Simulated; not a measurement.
How long does CCSD(T) take for CH3FS?

CH3FS has 6 atoms, and is taken here with a charge of +1 and with spin multiplicity 2. A run at the CCSD(T)/def2-TZVPP level (146 basis functions) needed 57 s, on 2 threads of an Arm Neoverse V1. Every run below took under a minute.

Neighbour distances: C–S 1.79 Å, C–F 1.37 Å, S–H 1.34 Å, C–H 1.09 Å. Single points, computed with an electronic-structure code. Settings: unrestricted. Each one ran with 2 threads of an Arm Neoverse V1.

Method    Basis                       Energy (hartree)  Correlation energy (hartree)  Wall time  Notes
PBE-D4    def2-TZVPP (146 functions)  −537.32080        –                             2.7 s
r²SCAN    def2-TZVPP (146 functions)  −537.54326        –                             5.0 s
B3LYP-D4  def2-TZVPP (146 functions)  −537.65875        –                             3.0 s
PBE0-D4   def2-TZVPP (146 functions)  −537.35501        –                             2.8 s
ωB97M-V   def2-TZVPP (146 functions)  −537.56144        –                             9.5 s
B2PLYP    def2-TZVPP (146 functions)  −537.41693        –                             4.0 s      7 frozen orbitals
MP2       def2-QZVPP (274 functions)  −536.93550        −0.60668                      11 s       7 frozen orbitals
CCSD(T)   def2-TZVPP (146 functions)  −536.92491        −0.61369                      57 s       7 frozen orbitals

No ratio to PBE-D4/def2-TZVPP is drawn for the higher levels, because of different settings or searches for a lower state.

The CCSD(T)/def2-TZVPP run was launched with:
    dft run in.yaml --threads 2 --pin off --events-out ev --progress --plain --max-ram 4352MiB

Times are wall-clock times, each measured once on a host shared with other jobs, which makes it rough. The program was a development build of December 2026, and later builds may differ in speed. Unless noted, its times include a search for a lower state from other starts. Results belong to these settings; their convergence is not shown here.
